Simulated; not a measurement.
# How long does r²SCAN take for PbO2?

The system is a crystal of composition PbO2. A run at the r²SCAN level (12 atoms, 6×6×6 k mesh) needed 80 s, on 1 thread of an AMD EPYC 9R14 (Zen 4). Every run below took under five minutes.

Cell: 12 atoms, space group Fd-3m, edges of 6.757 Å, angles of 60°, 18.18 Å³ per atom. Single points with forces and stress, run with an electronic-structure code. Settings: no spin polarisation. Each run used 1 thread of an AMD EPYC 9R14 (Zen 4).

| Method | Basis | k mesh | Gap (eV) | Pressure (GPa) | Largest force (eV/Å) | Wall time | Notes |
| --- | --- | --- | --- | --- | --- | --- | --- |
| LDA | PAW, 420 eV | 6×6×6 | 0.56 | −6.6 | 0.556 | 46 s | also bands on a path, DOS and populations |
| PBE | PAW, 420 eV | 4×4×4 | 0.67 | 0.0 | 0.003 | 3.6 s |  |
| r²SCAN | PAW, 500 eV | 6×6×6 | 0.92 | −4.6 | 0.450 | 80 s | also bands on a path, DOS, populations and fields on a grid |

No ratio to PBE is drawn for r²SCAN, since the runs differ in settings.

The r²SCAN run was launched with `dft run input.yaml --threads 1 --pin off --max-ram 2560MiB --backend cpu --events-out ev --progress --plain --runs-dir out`.

Each time is the wall time of a single run on a host shared with other jobs, which makes it rough. The times of the program are those of a development build of December 2026. Gaps are read on the k mesh, which can miss the band edges. Results belong to these settings; their convergence is not shown here.
